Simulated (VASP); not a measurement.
# What PBEsol and r²SCAN cost for Re

The system is a crystal of composition Re. A relaxation of cell and atoms at the r²SCAN level (1 atom, 9×9×8 k mesh) finished in 2.3 min in VASP, with 1 MPI rank on an Intel Xeon Platinum 8488C (Sapphire Rapids). Every run below took under five minutes.

Starting cell: 1 atom, space group P6/mmm, edges of 2.650, 2.650 and 2.476 Å, angles of 90°, 90° and 120°, 15.05 Å³ per atom. Relaxations of cell and atoms, run with VASP 6.6.1. Settings: plane waves to 600 eV with PAW (Re); a 9×9×8 k mesh; no spin polarisation. Each run used 1 MPI rank on an Intel Xeon Platinum 8488C (Sapphire Rapids).

| Method | Relaxed volume (Å³/atom) | Gap (eV) | Wall time |
| --- | --- | --- | --- |
| PBEsol | 15.89 | none | 30 s |
| r²SCAN | 16.04 | none | 2.3 min |

No cost ratio is given, since the runs differ in settings. The cell relaxes to 16.04 Å³ per atom with r²SCAN, against 15.89 with PBEsol. The time of r²SCAN includes a first step with PBE, which took 4.2 s.

Each step of the r²SCAN run was launched with `mpirun -np 1 vasp_std > vasp.out`.

Each time is the wall time of a single run on a shared host, where other jobs can slow it. Results belong to these settings; their convergence is not shown here.
